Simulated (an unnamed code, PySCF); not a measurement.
# What PBE and CCSD(T) cost for BrF5

BrF5 has 6 atoms, and is taken here as neutral and with spin multiplicity 1. A run at the CCSD(T)/cc-pVQZ level (329 basis functions) finished in 71 s in the unnamed code, on 8 threads of an Intel Xeon Platinum 8375C (Ice Lake).

Neighbour distances: Br–F 1.72 to 1.79 Å. Single points, computed with the unnamed code.

| Method | Basis | Energy (hartree) | Dipole (D) | Wall time | Hardware | Notes |
| --- | --- | --- | --- | --- | --- | --- |
| BLYP-D4 | def2-TZVPP | −3073.37611 | 1.39 | 7.0 s | 1 thread, Intel Xeon at 2.3 GHz | also forces |
| PBE-D4 | def2-TZVPP | −3072.53464 | 1.32 | 6.3 s | 1 thread, Intel Xeon at 2.3 GHz | also forces |
| r²SCAN-D4 | def2-TZVPP | −3073.14190 | 1.32 | 13 s | 1 thread, Intel Xeon at 2.3 GHz | also forces |
| B3LYP-D4 | def2-TZVPP | −3073.36775 | 1.43 | 13 s | 1 thread, Intel Xeon at 2.3 GHz | also forces |
| PBE0-D4 | def2-TZVPP | −3072.56977 | 1.37 | 13 s | 1 thread, Intel Xeon at 2.3 GHz | also forces |
| ωB97M-V | def2-TZVPP | −3073.06782 | 1.38 | 30 s | 1 thread, Intel Xeon at 2.3 GHz | also forces |
| PBE-QIDH | def2-TZVPP | −3072.17645 | – | 19 s | 1 thread, Intel Xeon at 2.3 GHz |  |
| MP2 | cc-pVTZ-DK (179 functions) | −3103.47968 | – | 13 s | 1 thread, Intel Xeon at 2.3 GHz | scalar-relativistic |
| CCSD(T) | cc-pVTZ (179 functions) | −3071.09820 | – | 81 s | 1 thread, Intel Xeon at 2.3 GHz |  |
| CCSD(T) | cc-pVQZ (329 functions) | −3071.35215 | – | 71 s | 8 threads, Intel Xeon Platinum 8375C (Ice Lake) |  |

At the same numerical settings on the same kind of machine, r²SCAN-D4/def2-TZVPP took about 2.0 times as long as PBE-D4/def2-TZVPP, and ωB97M-V/def2-TZVPP about 4.7 times. No ratio to PBE-D4/def2-TZVPP is drawn for some of the others, since the runs differ in hardware or settings.

Neighbour distances: Br–F 1.72 to 1.79 Å. Single points, computed with PySCF 2.14.0. Settings: density fitting. Each run used 4 threads of an Arm Neoverse V1.

| Method | Basis | Energy (hartree) | Correlation energy (hartree) | HOMO–LUMO gap (eV) | Dipole (D) | Notes |
| --- | --- | --- | --- | --- | --- | --- |
| PBE-D4 | def2-TZVPP (203 functions) | −3072.53473 | – | 4.44 | 1.32 |  |
| r²SCAN-D4 | def2-TZVPP (203 functions) | −3073.14181 | – | 4.89 | 1.32 |  |
| ωB97M-V | def2-TZVPP (203 functions) | −3073.06786 | – | 11.50 | 1.38 |  |
| B2PLYP | def2-TZVPP (203 functions) | −3072.68745 | – | – | – | 14 frozen orbitals |
| MP2 | cc-pVTZ (193 functions) | −3071.06029 | −1.59482 | – | – | 14 frozen orbitals |
| CCSD(T) | cc-pVDZ (97 functions) | −3070.35953 | −1.18759 | – | – | 14 frozen orbitals |

The CCSD(T)/cc-pVQZ run was launched with `dft run input.yaml --threads 8 --pin off --max-ram 23552MiB --backend cpu --events-out ev --progress --plain --runs-dir out`.

Each time is the wall time of a single run on a host shared with other jobs, which makes it rough. The times of the unnamed code are those of a development build of December 2026. Unless noted, its times include a search for a lower state from other starts. The results hold for the settings shown, and need not be converged.
